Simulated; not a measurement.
# How long does CCSD(T) take for C3H9O2PSi?

C3H9O2PSi (SMILES CC1CO[SiH](P)O1) has 16 atoms, and is taken here as neutral and with spin multiplicity 1. A run at the CCSD(T)/def2-SVP level (151 basis functions) needed 31 s, on 4 threads of an Arm Neoverse V2. Every run below took under a minute.

Neighbour distances include: Si–P 2.25 Å, Si–O 1.67 to 1.68 Å, C–O 1.42 to 1.43 Å, C–C 1.52 to 1.54 Å. Single points, computed with an electronic-structure code. Hardware for each run: 4 threads of an Arm Neoverse V2.

| Method | Basis | Energy (hartree) | Correlation energy (hartree) | Wall time | Notes |
| --- | --- | --- | --- | --- | --- |
| MP2 | def2-TZVPP (365 functions) | −899.70713 | −1.25102 | 9.9 s | 15 frozen orbitals |
| CCSD(T) | def2-SVP (151 functions) | −899.00947 | −1.09957 | 31 s | 15 frozen orbitals |

No ratio is drawn from the two times, since the runs differ in settings.

Another geometry was used too. Neighbour distances include: Si–P 2.22 Å, Si–O 1.64 Å, C–O 1.40 Å, C–C 1.52 to 1.54 Å. Single point, run with an electronic-structure code. Settings: def2-SVP (151 functions); no search from other starts. r²SCAN-D4 took 2.0 s on 4 threads of an Arm Neoverse V2. Result: energy −900.49415 hartree.

The CCSD(T)/def2-SVP run was launched with `dft run input.yaml --threads 4 --pin off --max-ram 7830MiB --events-out events.jsonl --progress --plain --runs-dir runs`.

Times are wall-clock times, each measured once on a shared host, where other jobs can slow it. The times of the program are those of a development build of December 2026. Unless noted, its times include a search for a lower state from other starts. The results hold for the settings shown, and need not be converged.
